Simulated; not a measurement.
# The cost of calculations on CF2O

CF2O has 4 atoms, and is taken here as neutral and with spin multiplicity 1. A run at the r²SCAN-D4/def2-SVP level (56 basis functions) needed 0.83 s, on 2 threads of an Arm Neoverse V1. Every run below took under ten seconds.

Neighbour distances: O–F 1.40 Å, C–F 1.28 to 1.34 Å. Single points, computed with an electronic-structure code. Hardware for each run: 2 threads of an Arm Neoverse V1.

| Method | Basis | Energy (hartree) | Wall time | Notes |
| --- | --- | --- | --- | --- |
| r²SCAN-D4 | def2-SVP (56 functions) | −312.27614 | 0.83 s | no search from other starts |
| HF | STO-3G (20 functions) | −307.05688 | 0.08 s |  |

No ratio is drawn from the two times, since the runs differ in settings.

The r²SCAN-D4/def2-SVP run was launched with `dft run input.yaml --threads 2 --pin off --max-ram 4350MiB --events-out events.jsonl --progress --plain --runs-dir runs`.

Times are wall-clock times, each measured once on a host shared with other jobs, which makes it rough. The times of the program are those of a development build of December 2026. Unless noted, its times include a search for a lower state from other starts. Results belong to these settings; their convergence is not shown here.
